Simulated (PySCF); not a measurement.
# What PBE0 and B3LYP cost for CHClF2O2S

CHClF2O2S (SMILES O=S(=O)(Cl)C(F)F) has 8 atoms, and is taken here as neutral and with spin multiplicity 1. A TDDFT calculation at the B3LYP/def2-SVPD level (174 basis functions) took 38 s in PySCF, on 1 thread of an Arm Neoverse N1. Every run below took under a minute.

Neighbour distances include: S–Cl 2.01 Å, S–O 1.42 Å, C–S 1.86 Å, C–F 1.33 Å. TDDFT calculation with polarisability, run with PySCF 2.14.0 (with in-house routines). Settings: def2-SVPD (174 functions); density fitting. B3LYP (8 singlets and 3 triplets) took 38 s on 1 thread of an Arm Neoverse N1. Result: lowest singlet excitation 5.67 eV, HOMO–LUMO gap 6.91 eV.

Another geometry was used too. Neighbour distances include: S–Cl 1.99 Å, S–O 1.38 to 1.45 Å, C–S 1.93 Å, C–F 1.30 to 1.37 Å. NMR calculation with field gradients, computed with PySCF 2.14.0 (with in-house routines). Settings: pcSseg-1 (138 functions); density fitting. PBE0 took 13 s on 1 thread of an Arm Neoverse V1. Result: mean C shielding 57.7 ppm, mean H shielding 25.53 ppm, HOMO–LUMO gap 7.51 eV.

Times are wall-clock times, each measured once on a host shared with other jobs, which makes it rough. Results belong to these settings; their convergence is not shown here.
